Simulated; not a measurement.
# How long does r²SCAN take for C4H5Cl?

C4H5Cl (SMILES ClC12CC1C2) has 10 atoms, and is taken here as neutral and with spin multiplicity 1. A run at the r²SCAN-D4/def2-SVP level (99 basis functions) needed 1.5 s, on 2 threads of an Intel Xeon at 2.7 GHz. Every run below took under ten seconds.

Neighbour distances: C–Cl 1.72 Å, C–C 1.48 to 1.50 Å, C–H 1.07 to 1.08 Å. Single points, computed with an electronic-structure code. Each one ran with 2 threads of an Intel Xeon at 2.7 GHz.
- r²SCAN-D4 (def2-SVP, 99 functions; no search from other starts): 1.5 s; energy −615.16574 hartree
- HF (STO-3G, 34 functions): 0.24 s; energy −607.00076 hartree

No ratio is drawn from the two times, since the runs differ in settings.

The r²SCAN-D4/def2-SVP run was launched with `dft run input.yaml --threads 2 --pin off --max-ram 4350MiB --events-out events.jsonl --progress --plain --runs-dir runs`.

Times are wall-clock times, each measured once on a host shared with other jobs, which makes it rough. The program was a development build of December 2026, and later builds may differ in speed. Unless noted, its times include a search for a lower state from other starts. Results belong to these settings; their convergence is not shown here.
